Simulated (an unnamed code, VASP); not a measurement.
# Timings for BeAl15N15: PBE, HSE06 and more

The system is a supercell of composition BeAl15N15. A run at the HSE06 level (31 atoms, 1×1×1 shifted k mesh) took 24 s in the unnamed code, on one NVIDIA H100 GPU and 2 threads of an AMD EPYC 7R13 (Zen 3), building on an earlier run.

Cell: 31 atoms, edges of 6.260, 6.260 and 10.036 Å, angles of 90°, 90° and 120°, 10.99 Å³ per atom. Single points with forces, run with the unnamed code. Settings: a 1×1×1 shifted k mesh; no spin polarisation. Each run used one NVIDIA H100 GPU and 2 threads of an AMD EPYC 7R13 (Zen 3).

| Method | Basis | Gap (eV) | Largest force (eV/Å) | Wall time | Notes |
| --- | --- | --- | --- | --- | --- |
| LDA | PAW, 420 eV | 2.85 | 0.264 | 19 s |  |
| PBE | PAW, 550 eV | 2.94 | 0.015 | 23 s |  |
| r²SCAN | PAW, 500 eV | 3.38 | 0.210 | 19 s |  |
| HSE06 | PAW, 420 eV | 3.98 | 0.260 | 24 s | started from an earlier run; also populations and analysis of states |

No ratio to PBE is drawn for r²SCAN or HSE06, since the runs differ in settings. The gap is 1.13 eV wider with HSE06 than with LDA.

Another structure of this composition: 31 atoms, edges of 6.260, 6.260 and 10.035 Å, angles of 90°, 90° and 120°, 10.98 Å³ per atom. Single points with forces and stress, computed with VASP 6.6.1. Settings: a 1×1×1 shifted k mesh; no spin polarisation.

| Method | Basis | Gap (eV) | Pressure (GPa) | Largest force (eV/Å) | Hardware | Notes |
| --- | --- | --- | --- | --- | --- | --- |
| PBE | PAW (Al, Be, N), 520 eV | 2.95 | −3.3 | 0.330 | 1 MPI rank, Intel Xeon (Emerald Rapids) | also fields on a grid |
| r²SCAN | PAW (Al, Be, N), 580 eV | 3.38 | −7.8 | 0.227 | 1 MPI rank, Intel Xeon | symmetry off |
| HSE06 | PAW (Al, Be, N), 520 eV | 4.05 | −8.8 | 0.271 | 1 MPI rank, Intel Xeon | PRECFOCK = Fast; symmetry off; also fields on a grid |

The gap is 1.10 eV wider with HSE06 than with PBE.

Each step of the HSE06 (VASP) run was launched with `mpirun -np 1 vasp_std > vasp.out`.

Each time is the wall time of a single run on a host shared with other jobs, which makes it rough. Other jobs may have used the GPU too. The unnamed code was a development build of December 2026, and later builds may differ in speed. Gaps lie between the cell's highest filled and lowest empty level on the k mesh. The 1×1×1 mesh is coarse, and a denser one would cost more. Results belong to these settings; their convergence is not shown here.
